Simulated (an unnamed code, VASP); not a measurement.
# CdIn5P5S at 3 levels of theory: results, times and hardware

The system is an interface cell of composition CdIn5P5S. A run at the HSE06 level (12 atoms, 4×3×1 k mesh) finished in 20 s in the unnamed code, on one NVIDIA H100 GPU and 2 threads of an AMD EPYC 7R13 (Zen 3).

Cell: 12 atoms, edges of 4.119, 5.824 and 12.544 Å, angles of 90°. Single points with forces, populations and analysis of states, computed with the unnamed code. Settings: a 4×3×1 k mesh; no spin polarisation. Each run used one NVIDIA H100 GPU and 2 threads of an AMD EPYC 7R13 (Zen 3).
- r²SCAN (plane waves to 500 eV with PAW): 12 s; gap 1.08 eV, largest force 0.143 eV/Å
- HSE06 (plane waves to 420 eV with PAW): 20 s; gap 1.46 eV, largest force 0.196 eV/Å

No cost ratio is given, since the runs differ in settings.

The cell is the same as above. Single points with forces and stress, computed with VASP 6.6.1. Settings: no spin polarisation.
- PBEsol (plane waves to 400 eV with PAW (Cd, In_d, P, S); 6×4×2 mesh): gap 0.55 eV, largest force 0.038 eV/Å
- r²SCAN (plane waves to 440 eV with PAW (Cd, In_d, P, S); 4×3×1 mesh): gap 1.08 eV, largest force 0.176 eV/Å

The HSE06 run was launched with `dft run in.yaml --threads 2 --pin off --max-ram 19000MiB --runs-dir r --events-out ev --progress --plain --backend cuda --devices 0, --max-vram 18GiB`.

Times are wall-clock times, each measured once on a host shared with other jobs, which makes it rough. Other jobs may have used the GPU too. The times of the unnamed code are those of a development build of December 2026. Gaps lie between the cell's highest filled and lowest empty level on the k mesh. The results hold for the settings shown, and need not be converged.
